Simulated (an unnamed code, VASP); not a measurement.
# SrCaTi2O6: results and run times by method

The system is a periodic cell of composition SrCaTi2O6. A run at the HSE06 level (40 atoms, 1×1×1 shifted k mesh) took 23 s in the unnamed code, on one NVIDIA H100 GPU and 2 threads of an AMD EPYC 7R13 (Zen 3).

Cell: 40 atoms, space group Pc, edges of 7.709 Å, angles of 90°, 11.45 Å³ per atom. Single point with forces, populations and analysis of states, computed with the unnamed code. Settings: plane waves to 420 eV with PAW; a 1×1×1 shifted k mesh; no spin polarisation; symmetry off. HSE06 took 23 s on one NVIDIA H100 GPU and 2 threads of an AMD EPYC 7R13 (Zen 3). Result: gap 4.65 eV, largest force 0.141 eV/Å.

The cell is the same as above. Single point with forces and stress, computed with VASP 6.6.1. Settings: plane waves to 520 eV with PAW (Ca_sv, O, Sr_sv, Ti_sv); a 1×1×1 shifted k mesh; no spin polarisation; symmetry off. PBEsol result: gap 2.90 eV, pressure 0.8 GPa, largest force 0.135 eV/Å.

The HSE06 run was launched with `dft run in.yaml --threads 2 --pin off --max-ram 20900MiB --runs-dir r --events-out ev --progress --plain --backend cuda --devices 0, --max-vram 18GiB`.

Each time is the wall time of a single run on a shared host, where other jobs can slow it. Other jobs may have used the GPU too. The unnamed code was a development build of December 2026, and later builds may differ in speed. Gaps are read on the k mesh, which can miss the band edges. The 1×1×1 mesh is coarse, and a denser one would cost more. The results hold for the settings shown, and need not be converged.
